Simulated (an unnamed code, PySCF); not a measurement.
# How long does CCSD(T) take for SiAsNH6?

SiAsNH6 (SMILES N[AsH][SiH3]) has 9 atoms, and is taken here as neutral and with spin multiplicity 3, which need not be its ground state. A run at the CCSD(T)/6-31G* level (76 basis functions) took 1.8 min in PySCF, on 1 thread of an Arm Neoverse V2.

Neighbour distances include: Si–As 2.37 Å, As–N 1.86 Å, As–H 1.54 Å, Si–H 1.48 to 1.49 Å. Single point, computed with PySCF 2.14.0. Settings: 6-31G* (76 functions); unrestricted. CCSD(T) (15 frozen orbitals) took 1.8 min on 1 thread of an Arm Neoverse V2. Result: energy −2581.09744 hartree, correlation energy −0.53274 hartree.

Neighbour distances include: Si–As 2.37 Å, As–N 1.86 Å, As–H 1.54 Å, Si–H 1.48 to 1.49 Å. Single point with forces, computed with the unnamed code. Settings: 6-31G* (76 functions); unrestricted; wPBEh. Result: energy −2582.78089 hartree, dipole 1.44 D.

The CCSD(T) run was launched with `OMP_NUM_THREADS=1 python input.py`.

Times are wall-clock times, each measured once on a shared host, where other jobs can slow it. Results belong to these settings; their convergence is not shown here.
